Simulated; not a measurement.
# Timings for AlSiH3OBrF: HF and r²SCAN

AlSiH3OBrF (SMILES [F][AlH][O][SiH2]Br) has 8 atoms, and is taken here as neutral and with spin multiplicity 1. A run at the r²SCAN-D4/def2-SVP level (111 basis functions) finished in 1.0 s, on 2 threads of an Intel Xeon 6975P-C (Granite Rapids).

Neighbour distances include: Si–Br 2.20 Å, Al–F 1.64 Å, Si–O 1.63 Å, Al–O 1.67 Å. Single points, computed with an electronic-structure code. Each one ran with 2 threads of an Intel Xeon 6975P-C (Granite Rapids).
- r²SCAN-D4 (def2-SVP, 111 functions; no search from other starts): 1.0 s; energy −3282.40503 hartree, HOMO–LUMO gap 6.41 eV
- HF (STO-3G, 49 functions): 0.20 s; energy −3243.06939 hartree

No ratio is drawn from the two times, since the runs differ in settings.

The r²SCAN-D4/def2-SVP run was launched with `dft run input.yaml --threads 2 --pin off --max-ram 4350MiB --events-out events.jsonl --progress --plain --runs-dir runs`.

Each time is the wall time of a single run on a host shared with other jobs, which makes it rough. The times of the program are those of a development build of December 2026. Unless noted, its times include a search for a lower state from other starts. Results belong to these settings; their convergence is not shown here.
